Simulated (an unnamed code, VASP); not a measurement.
# Timings for AlSi15O31: PBE, HSE06 and more

The system is a supercell of composition AlSi15O31. A run at the HSE06 level (47 atoms, 1×1×1 k mesh) needed 52 s in the unnamed code, on 8 threads of an Arm Neoverse V2, building on an earlier run.

Cell: 47 atoms, edges of 10.098 Å, angles of 119.6°, 119.6° and 90.7°, 15.59 Å³ per atom. Single points with forces, computed with the unnamed code. Settings: a 1×1×1 k mesh; spin-polarised; total moment held. Each one ran with 8 threads of an Arm Neoverse V2.
- PBE (plane waves to 420 eV with PAW (an earlier set); started from an earlier run): 2.3 s; gap 1.70 eV, largest force 0.026 eV/Å, net moment 1.00 μB
- r²SCAN (plane waves to 500 eV with PAW (an earlier set)): 12 s; gap 2.52 eV, largest force 0.360 eV/Å, net moment 1.00 μB
- HSE06 (plane waves to 420 eV with PAW (an earlier set); started from an earlier run; also populations, field gradients and analysis of states): 52 s; gap 3.05 eV, largest force 0.491 eV/Å, net moment 1.00 μB

No ratio to PBE is drawn for r²SCAN or HSE06, since the runs differ in settings. From PBE to HSE06 the gap goes from 1.70 to 3.05 eV.

The cell is the same as above. Single points with forces, stress and populations, run with VASP 6.6.1. Settings: plane waves to 520 eV with PAW (Al, O, Si); a 1×1×1 k mesh; spin-polarised; total moment held.
- PBE: pressure 0.2 GPa, largest force 0.053 eV/Å, net moment 1.00 μB
- HSE06 (PRECFOCK = Fast; also field gradients): pressure −4.3 GPa, largest force 0.453 eV/Å, net moment 1.00 μB

The HSE06 (unnamed code) run was launched with `dft run input.yaml --threads 8 --pin off --max-ram 18841MiB --backend cpu --events-out ev --progress --plain --runs-dir out`.

Each time is the wall time of a single run on a shared host, where other jobs can slow it. The times of the unnamed code are those of a development build of December 2026. With spin, its times can include a search for a lower state. Gaps lie between the cell's highest filled and lowest empty level on the k mesh. The 1×1×1 mesh is coarse, and a denser one would cost more. Results belong to these settings; their convergence is not shown here.
